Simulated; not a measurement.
How long does CCSD(T) take for Zn2H2O3?

Zn2H2O3 has 7 atoms, and is taken here as neutral and with spin multiplicity 1. A run at the CCSD(T)/def2-TZVPP level (249 basis functions) took 9.5 s, on one NVIDIA H100 GPU and 4 threads of an AMD EPYC 7R13 (Zen 3).

Neighbour distances: Zn–O 1.75 to 1.77 Å, O–H 0.96 Å. The geometry need not be a minimum. Single points, computed with an electronic-structure code.

Method     Basis                       Energy (hartree)  Correlation energy (hartree)  HOMO–LUMO gap (eV)  Wall time  Hardware                                            Notes
LDA        def2-TZVPP (249 functions)  −3778.46780       –                             –                   1.2 s      4 threads, AMD EPYC 7R13 (Zen 3)
PBE-D4     def2-TZVPP (249 functions)  −3785.08774       –                             –                   1.7 s      4 threads, AMD EPYC 7R13 (Zen 3)
B97M-V     def2-TZVPP (249 functions)  −3785.06226       –                             –                   6.5 s      4 threads, AMD EPYC 7R13 (Zen 3)
r²SCAN-D4  def2-TZVPP (249 functions)  −3785.71577       –                             –                   3.3 s      4 threads, AMD EPYC 7R13 (Zen 3)
B3LYP-D4   def2-TZVPP (249 functions)  −3785.95508       –                             –                   3.2 s      4 threads, AMD EPYC 7R13 (Zen 3)
PBE0-D4    def2-TZVPP (249 functions)  −3785.10923       –                             6.56                3.5 s      4 threads, AMD EPYC 7R13 (Zen 3)
ωB97M-V    def2-TZVPP (249 functions)  −3785.59144       –                             –                   8.5 s      4 threads, AMD EPYC 7R13 (Zen 3)
B2PLYP     def2-TZVPP (249 functions)  −3785.15483       –                             –                   6.0 s      4 threads, AMD EPYC 7R13 (Zen 3)                    21 frozen orbitals
MP2        def2-QZVPP (431 functions)  −3783.50441       −1.88362                      –                   7.5 s      1 × NVIDIA H100 + 4 threads, AMD EPYC 7R13 (Zen 3)  21 frozen orbitals
RPA@PBE    def2-TZVPP (249 functions)  −3783.75291       −2.35169                      –                   5.0 s      4 threads, AMD EPYC 7R13 (Zen 3)                    21 frozen orbitals
CCSD(T)    def2-TZVPP (249 functions)  −3783.22603       −1.70371                      –                   9.5 s      1 × NVIDIA H100 + 4 threads, AMD EPYC 7R13 (Zen 3)  21 frozen orbitals

With matching settings and hardware, ωB97M-V/def2-TZVPP took about 5.1 times as long as PBE-D4/def2-TZVPP, B2PLYP/def2-TZVPP about 3.6 times and RPA@PBE/def2-TZVPP about 3.0 times. No ratio to PBE-D4/def2-TZVPP is drawn for MP2/def2-QZVPP or CCSD(T)/def2-TZVPP, since the runs differ in hardware or settings.

Neighbour distances at the start: Zn–O 1.76 to 1.95 Å, O–H 0.96 Å. Geometry optimisation, computed with an electronic-structure code. Settings: def2-TZVP (201 functions). PBE0-D4 took 46 s on one NVIDIA H100 GPU and 4 threads of an AMD EPYC 7R13 (Zen 3). Result: energy −3785.10431 hartree, dipole 0.34 D.

The CCSD(T)/def2-TZVPP run was launched with:
    dft run in.yaml --threads 4 --pin off --events-out ev --progress --plain --max-ram 66560MiB --backend cuda --devices 0, --max-vram 37GiB

Each time is the wall time of a single run on a host shared with other jobs, which makes it rough. Other jobs may have used the GPU too. The program was a development build of December 2026, and later builds may differ in speed. Unless noted, its times include a search for a lower state from other starts. Results belong to these settings; their convergence is not shown here.
